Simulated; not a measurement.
# What r²SCAN and HSE06 cost for Si126

The system is a supercell of composition Si126 with a charge of −1 per cell. A run at the HSE06 level (126 atoms, 1×1×1 shifted k mesh) took 3.8 min, on one NVIDIA H100 GPU and 4 threads of an AMD EPYC 7R13 (Zen 3). Every run below took under five minutes.

Cell: 126 atoms, edges of 15.366 Å, angles of 60°, 20.36 Å³ per atom. Single points with forces, populations, fields on a grid and analysis of states, run with an electronic-structure code. Settings: a 1×1×1 shifted k mesh; spin-polarised; symmetry off. Each one ran with one NVIDIA H100 GPU and 4 threads of an AMD EPYC 7R13 (Zen 3).
- r²SCAN (plane waves to 500 eV with PAW): 44 s; gap 0.33 eV, largest force 0.272 eV/Å, net moment 1.00 μB
- HSE06 (plane waves to 420 eV with PAW): 3.8 min; largest force 0.305 eV/Å

No cost ratio is given, since the runs differ in settings. At one k point in this cell, the results of HSE06 may be off.

The HSE06 run was launched with `dft run in.yaml --threads 4 --pin off --max-ram 42750MiB --runs-dir r --events-out ev --progress --plain --backend cuda --devices 0, --max-vram 37GiB`.

Each time is the wall time of a single run on a host shared with other jobs, which makes it rough. Other jobs may have used the GPU too. The program was a development build of December 2026, and later builds may differ in speed. With spin, its times can include a search for a lower state. Gaps lie between the cell's highest filled and lowest empty level on the k mesh. Some runs may not have reached the lowest state. Results belong to these settings; their convergence is not shown here.
